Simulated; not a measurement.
# How long does r²SCAN take for C4H9NO2?

C4H9NO2 (SMILES COC=NCOC) has 16 atoms, and is taken here as neutral and with spin multiplicity 1. A run at the r²SCAN-D4/def2-SVP level (143 basis functions) took 1.7 s, on 4 threads of an Arm Neoverse V2. Every run below took under ten seconds.

Neighbour distances: C–O 1.34 to 1.41 Å, C–N 1.25 to 1.45 Å, C–H 1.09 to 1.10 Å. Single points, run with an electronic-structure code. Each one ran with 4 threads of an Arm Neoverse V2.

| Method | Basis | Energy (hartree) | Wall time | Notes |
| --- | --- | --- | --- | --- |
| r²SCAN-D4 | def2-SVP (143 functions) | −362.51462 | 1.7 s | no search from other starts |
| HF | STO-3G (44 functions) | −356.24169 | 0.16 s |  |

No ratio is drawn from the two times, since the runs differ in settings.

The r²SCAN-D4/def2-SVP run was launched with `dft run input.yaml --threads 4 --pin off --max-ram 7830MiB --events-out events.jsonl --progress --plain --runs-dir runs`.

Times are wall-clock times, each measured once on a host shared with other jobs, which makes it rough. The times of the program are those of a development build of December 2026. Unless noted, its times include a search for a lower state from other starts. Results belong to these settings; their convergence is not shown here.
